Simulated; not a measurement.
# What HF and B3LYP cost for C5H10O

C5H10O (SMILES CC(=O)C(C)C) has 16 atoms, and is taken here as neutral and with spin multiplicity 3, which need not be its ground state. A run at the B3LYP/6-31G* level (110 basis functions) finished in 30 s, on 1 thread of an Arm Neoverse V2. Every run below took under a minute.

Neighbour distances: C–O 1.21 Å, C–C 1.51 to 1.53 Å, C–H 1.09 Å. Single points, run with an electronic-structure code. Settings: unrestricted. Hardware for each run: 1 thread of an Arm Neoverse V2.
- HF (3-21G, 74 functions): 3.0 s; energy −268.41746 hartree
- B3LYP (6-31G*, 110 functions): 30 s; energy −271.63980 hartree

No cost ratio is given, since the runs differ in settings.

The B3LYP/6-31G* run was launched with `dft run molecule.yaml --threads 1 --pin off --max-ram 3480MiB --events-out events.jsonl --progress --plain --runs-dir runs`.

Each time is the wall time of a single run on a shared host, where other jobs can slow it. The program was a development build of December 2026, and later builds may differ in speed. Unless noted, its times include a search for a lower state from other starts. The results hold for the settings shown, and need not be converged.
